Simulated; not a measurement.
# How long does CCSD(T) take for Si2NH9OF2?

Si2NH9OF2 has 15 atoms, and is taken here as neutral and with spin multiplicity 1. A run at the CCSD(T)/def2-TZVPP level (334 basis functions) needed 6.0 s, on one NVIDIA H100 GPU and 4 threads of an AMD EPYC 7R13 (Zen 3). Every run below took under ten seconds.

Neighbour distances include: Si–F 1.59 to 1.61 Å, Si–N 1.79 Å, Si–H 1.47 to 1.51 Å, O–H 0.97 to 1.20 Å. No bond of normal length joins SiNH3F2, SiH3 and H3O, which come within 1.30 Å. The geometry comes from a search for a transition state. Single points, run with an electronic-structure code.

| Method | Basis | Energy (hartree) | Correlation energy (hartree) | HOMO–LUMO gap (eV) | Wall time | Hardware | Notes |
| --- | --- | --- | --- | --- | --- | --- | --- |
| LDA | def2-TZVPP (334 functions) | −909.69761 | – | – | 2.2 s | 1 × NVIDIA H100 + 4 threads, AMD EPYC 7R13 (Zen 3) |  |
| PBE-D4 | def2-TZVPP (334 functions) | −913.68398 | – | – | 2.3 s | 1 × NVIDIA H100 + 4 threads, AMD EPYC 7R13 (Zen 3) |  |
| B97M-V | def2-TZVPP (334 functions) | −914.05773 | – | – | 2.2 s | 1 × NVIDIA H100 + 4 threads, AMD EPYC 7R13 (Zen 3) |  |
| r²SCAN-D4 | def2-TZVPP (334 functions) | −914.11935 | – | – | 1.8 s | 1 × NVIDIA H100 + 4 threads, AMD EPYC 7R13 (Zen 3) |  |
| HF | STO-3G (47 functions) | −899.97222 | – | – | 0.25 s | 4 threads, AMD EPYC 7R13 (Zen 3) |  |
| B3LYP-D4 | def2-TZVPP (334 functions) | −914.38426 | – | – | 1.7 s | 1 × NVIDIA H100 + 4 threads, AMD EPYC 7R13 (Zen 3) |  |
| PBE0-D4 | def2-TZVPP (334 functions) | −913.74133 | – | 5.73 | 2.5 s | 1 × NVIDIA H100 + 4 threads, AMD EPYC 7R13 (Zen 3) |  |
| ωB97M-V | def2-TZVPP (334 functions) | −914.15737 | – | – | 2.3 s | 1 × NVIDIA H100 + 4 threads, AMD EPYC 7R13 (Zen 3) |  |
| PBE-QIDH | def2-TZVPP (334 functions) | −913.52282 | – | – | 2.3 s | 1 × NVIDIA H100 + 4 threads, AMD EPYC 7R13 (Zen 3) | 14 frozen orbitals |
| MP2 | def2-QZVPP (638 functions) | −912.93991 | −1.39122 | – | 3.5 s | 1 × NVIDIA H100 + 4 threads, AMD EPYC 7R13 (Zen 3) | 14 frozen orbitals |
| RPA@PBE | def2-TZVPP (334 functions) | −913.48275 | −2.05632 | – | 2.6 s | 1 × NVIDIA H100 + 4 threads, AMD EPYC 7R13 (Zen 3) | 14 frozen orbitals |
| CCSD(T) | def2-TZVPP (334 functions) | −912.88754 | −1.37329 | – | 6.0 s | 1 × NVIDIA H100 + 4 threads, AMD EPYC 7R13 (Zen 3) | 14 frozen orbitals |

No ratio to PBE-D4/def2-TZVPP is drawn for the higher levels, because of different settings or a GPU on a shared host.

The CCSD(T)/def2-TZVPP run was launched with `dft run in.yaml --threads 4 --pin off --events-out ev --progress --plain --max-ram 46080MiB --backend cuda --devices 0, --max-vram 37GiB`.

Each time is the wall time of a single run on a host shared with other jobs, which makes it rough. Other jobs may have used the GPU too. The times of the program are those of a development build of December 2026. Unless noted, its times include a search for a lower state from other starts. Results belong to these settings; their convergence is not shown here.
